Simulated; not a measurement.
# How long does r²SCAN take for C5H6BOP?

C5H6BOP (SMILES Bc1ccc(O)pc1) has 14 atoms, and is taken here as neutral and with spin multiplicity 1. A run at the r²SCAN-D4/def2-SVP level (146 basis functions) took 12 s, on 2 threads of an AMD EPYC (Zen 3). Every run below took under a minute.

Neighbour distances include: C–P 1.73 to 1.75 Å, C–O 1.36 Å, C–C 1.38 to 1.40 Å, B–C 1.54 Å. Single points, run with an electronic-structure code. Each one ran with 2 threads of an AMD EPYC (Zen 3).

| Method | Basis | Energy (hartree) | HOMO–LUMO gap (eV) | Wall time | Notes |
| --- | --- | --- | --- | --- | --- |
| r²SCAN-D4 | def2-SVP (146 functions) | −635.01810 | 3.52 | 12 s | no search from other starts |
| HF | STO-3G (50 functions) | −625.59976 | – | 2.4 s |  |

No cost ratio is given, since the runs differ in settings.

The r²SCAN-D4/def2-SVP run was launched with `dft run input.yaml --threads 2 --pin off --max-ram 5220MiB --events-out events.jsonl --progress --plain --runs-dir runs`.

Each time is the wall time of a single run on a host shared with other jobs, which makes it rough. The times of the program are those of a development build of December 2026. Unless noted, its times include a search for a lower state from other starts. The results hold for the settings shown, and need not be converged.
